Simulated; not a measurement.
# The cost of calculations on Zn3Se3

Zn3Se3 has 6 atoms, and is taken here with a charge of −1 and with spin multiplicity 2. A run at the PBE0-D4/def2-SVP level (189 basis functions) needed 18 s, on 4 threads of an Arm Neoverse V2. Every run below took under a minute.

Neighbour distances: Zn–Se 2.31 Å, Zn–Zn 2.85 Å. Single points, run with an electronic-structure code. Settings: def2-SVP (189 functions); unrestricted; no search from other starts. Each one ran with 4 threads of an Arm Neoverse V2.
- PBE-D4 (started from an earlier run): 7.0 s; energy −12539.58468 hartree
- HF (started from an earlier run): 19 s; energy −12531.54957 hartree
- PBE0-D4: 18 s; energy −12539.89324 hartree

No ratio to PBE-D4 is drawn for PBE0-D4, since the runs differ in settings. The highest filled level lies above zero in at least one run, where the extra charge is then held only by the finite basis.

The PBE0-D4 run was launched with `dft run in.yaml --threads 4 --pin off --events-out ev --progress --plain --max-ram 4787MiB`.

Times are wall-clock times, each measured once on a host shared with other jobs, which makes it rough. The program was a development build of December 2026, and later builds may differ in speed. Results belong to these settings; their convergence is not shown here.
